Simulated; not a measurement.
# The cost of calculations on Ta8N8H

The system is a supercell of composition Ta8N8H. A run at the r²SCAN level (17 atoms, 4×4×4 k mesh) needed 12 s, on 4 threads of an Intel Xeon 6975P-C (Granite Rapids).

Cell: 17 atoms, edges of 6.245 Å, angles of 60°, 10.13 Å³ per atom. Single points with forces, run with an electronic-structure code. Settings: a 4×4×4 k mesh; no spin polarisation. Hardware for each run: 4 threads of an Intel Xeon 6975P-C (Granite Rapids).

| Method | Basis | Gap (eV) | Largest force (eV/Å) | Wall time |
| --- | --- | --- | --- | --- |
| LDA | PAW (an earlier set), 420 eV | none | 0.128 | 6.2 s |
| PBEsol | PAW (an earlier set), 420 eV | none | 0.075 | 8.0 s |
| r²SCAN | PAW (an earlier set), 500 eV | none | 0.280 | 12 s |

No ratio to LDA is drawn for r²SCAN, since the runs differ in settings.

The r²SCAN run was launched with `dft run input.yaml --threads 4 --pin off --max-ram 9420MiB --backend cpu --events-out ev --progress --plain --runs-dir out`.

Each time is the wall time of a single run on a shared host, where other jobs can slow it. The times of the program are those of a development build of December 2026. The results hold for the settings shown, and need not be converged.
